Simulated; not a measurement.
# CaSi11N15: results and run times by method

The system is a supercell of composition CaSi11N15. A run at the HSE06 level (27 atoms, 1×1×1 shifted k mesh) took 8.9 s, on 8 threads of an AMD EPYC 9R45 (Zen 5), building on an earlier run.

Cell: 27 atoms, edges of 7.663, 7.663 and 5.852 Å, angles of 90°, 90° and 120°, 11.02 Å³ per atom. Single points with forces, run with an electronic-structure code. Settings: a 1×1×1 shifted k mesh; spin-polarised; total moment held. Each run used 8 threads of an AMD EPYC 9R45 (Zen 5).

| Method | Basis | Gap (eV) | Largest force (eV/Å) | Net moment (μB) | Wall time | Notes |
| --- | --- | --- | --- | --- | --- | --- |
| PBE | PAW (an earlier set), 550 eV | 1.41 | 0.015 | 1.00 | 1.4 s |  |
| r²SCAN | PAW (an earlier set), 500 eV | 2.19 | 0.354 | 1.00 | 2.6 s |  |
| HSE06 | PAW (an earlier set), 420 eV | 2.75 | 0.449 | 1.00 | 8.9 s | started from an earlier run; also populations, field gradients and analysis of states |

No ratio to PBE is drawn for r²SCAN or HSE06, since the runs differ in settings.

The HSE06 run was launched with `dft run input.yaml --threads 8 --pin off --max-ram 18841MiB --backend cpu --events-out ev --progress --plain --runs-dir out`.

Each time is the wall time of a single run on a shared host, where other jobs can slow it. The program was a development build of December 2026, and later builds may differ in speed. With spin, its times can include a search for a lower state. Gaps lie between the cell's highest filled and lowest empty level on the k mesh. The 1×1×1 mesh is coarse, and a denser one would cost more. Results belong to these settings; their convergence is not shown here.
